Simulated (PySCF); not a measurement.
# C2N2Ra at 4 levels of theory: results, times and hardware

C2N2Ra has 5 atoms, and is taken here as neutral and with spin multiplicity 1. A run at the B3LYP level (96 basis functions) finished in 2.9 s in PySCF, on 2 threads of an Arm Neoverse V1, building on an earlier run. Every run below took under ten seconds.

Neighbour distances: Ra–N 2.58 Å, Ra–C 3.63 Å, C–N 1.19 Å. Single points with forces, run with PySCF 2.14.0. Settings: Ra CRENBL with ECP78, N def2-SVP, C def2-SVP (96 functions); density fitting; started from an earlier run. Each run used 2 threads of an Arm Neoverse V1.

| Method | Energy (hartree) | HOMO–LUMO gap (eV) | Dipole (D) | Wall time |
| --- | --- | --- | --- | --- |
| BP86 | −209.71251 | 3.05 | 8.22 | 2.8 s |
| M06-L | −209.62937 | 3.52 | 8.57 | 4.4 s |
| r²SCAN | −209.56904 | 3.78 | 8.52 | 4.4 s |
| B3LYP | −209.67551 | 4.35 | 8.45 | 2.9 s |

No ratio to BP86 is drawn for M06-L, r²SCAN or B3LYP, because of a start from an earlier run.

The B3LYP run was launched with `OMP_NUM_THREADS=2 python run.py`.

Times are wall-clock times, each measured once on a shared host, where other jobs can slow it. Results belong to these settings; their convergence is not shown here.
